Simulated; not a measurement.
# How long does CCSD(T) take for CH3GeI3?

CH3GeI3 has 8 atoms, and is taken here as neutral and with spin multiplicity 1. A run at the CCSD(T)/def2-SVP level (139 basis functions) needed 2.1 min, on 4 threads of an AMD EPYC, building on an earlier run. Every run below took under five minutes.

Neighbour distances: Ge–I 2.54 Å, Ge–C 1.96 Å, C–H 1.11 Å. Single points, run with an electronic-structure code. Settings: no search from other starts; core potential; started from an earlier run. Each one ran with 4 threads of an AMD EPYC.

| Method | Basis | Energy (hartree) | Correlation energy (hartree) | HOMO–LUMO gap (eV) | Dipole (D) | Wall time | Notes |
| --- | --- | --- | --- | --- | --- | --- | --- |
| PBE-D4 | def2-TZVP (247 functions) | −3009.80402 | – | 3.00 | 1.89 | 19 s | also forces |
| r²SCAN-D4 | def2-TZVP (247 functions) | −3010.51881 | – | 3.41 | – | 22 s |  |
| HF | def2-TZVP (247 functions) | −3005.12296 | – | 10.58 | – | 25 s |  |
| PBE0-D4 | def2-TZVP (247 functions) | −3009.94135 | – | 4.87 | – | 42 s |  |
| r²SCANh-D4 | def2-TZVP (247 functions) | −3010.47955 | – | 4.09 | – | 30 s |  |
| ωB97X-V | def2-TZVP (247 functions) | −3009.95912 | – | 9.02 | – | 50 s |  |
| MP2 | def2-TZVP (247 functions) | −3007.02865 | −1.90563 | – | – | 27 s | 22 frozen orbitals |
| RPA@PBE | def2-TZVP (247 functions) | −3007.53624 | −2.48199 | – | – | 35 s | 22 frozen orbitals |
| CCSD(T) | def2-SVP (139 functions) | −3005.55709 | −0.77334 | – | – | 2.1 min | 22 frozen orbitals |

No ratio to PBE-D4/def2-TZVP is drawn for the higher levels, since the runs differ in settings.

The CCSD(T)/def2-SVP run was launched with `dft run in.yaml --threads 4 --pin off --events-out ev --progress --plain --max-ram 4787MiB`.

Each time is the wall time of a single run on a shared host, where other jobs can slow it. The program was a development build of December 2026, and later builds may differ in speed. Results belong to these settings; their convergence is not shown here.
